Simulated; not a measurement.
# CH3BrGe at 2 levels of theory: results, times and hardware

CH3BrGe (SMILES [CH2]1[GeH-][Br+]1) has 6 atoms, and is taken here as neutral and with spin multiplicity 1. A run at the r²SCAN-D4/def2-SVP level (93 basis functions) needed 3.3 s, on 1 thread of an Arm Neoverse V1. Every run below took under ten seconds.

Neighbour distances include: Ge–Br 2.59 Å, C–Br 1.97 Å, Ge–C 2.04 Å, Ge–H 1.62 Å. Single points, computed with an electronic-structure code. Each run used 1 thread of an Arm Neoverse V1.
- r²SCAN-D4 (def2-SVP, 93 functions; no search from other starts): 3.3 s; energy −4690.38588 hartree
- HF (STO-3G, 44 functions): 0.38 s; energy −4635.51078 hartree

No ratio is drawn from the two times, since the runs differ in settings.

The r²SCAN-D4/def2-SVP run was launched with `dft run input.yaml --threads 1 --pin off --max-ram 2610MiB --events-out events.jsonl --progress --plain --runs-dir runs`.

Each time is the wall time of a single run on a host shared with other jobs, which makes it rough. The times of the program are those of a development build of December 2026. Unless noted, its times include a search for a lower state from other starts. The results hold for the settings shown, and need not be converged.
